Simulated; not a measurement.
How long does CCSD(T) take for NaLi2?

NaLi2 has 3 atoms, and is taken here with a charge of −1 and with spin multiplicity 1. A run at the CCSD(T)/def2-TZVPD level (69 basis functions) needed 1.1 s, on 4 threads of an Arm Neoverse V2, building on an earlier run. Every run below took under ten seconds.

Neighbour distances: Na–Li 3.07 to 3.63 Å, Li–Li 2.77 Å. Single points, computed with an electronic-structure code. Settings: def2-TZVPD (69 functions). Each run used 4 threads of an Arm Neoverse V2.

Method   Energy (hartree)  Correlation energy (hartree)  HOMO–LUMO gap (eV)  Wall time  Notes
PBE      −177.15345        –                             0.13                0.40 s     no search from other starts; started from an earlier run
r²SCAN   −177.26406        –                             0.24                1.0 s      no search from other starts; started from an earlier run
PBE0     −177.17356        –                             0.88                0.80 s
CCSD(T)  −177.02361        −0.30704                      –                   1.1 s      1 frozen orbital; no search from other starts; started from an earlier run

No ratio to PBE is drawn for r²SCAN, PBE0 or CCSD(T), because of different settings or a start from an earlier run. The highest filled level lies above zero in at least one run, where the extra charge is then held only by the finite basis.

The CCSD(T) run was launched with:
    dft run in.yaml --threads 4 --pin off --events-out ev --progress --plain --max-ram 3916MiB

Times are wall-clock times, each measured once on a shared host, where other jobs can slow it. The program was a development build of December 2026, and later builds may differ in speed. Unless noted, its times include a search for a lower state from other starts. The results hold for the settings shown, and need not be converged.
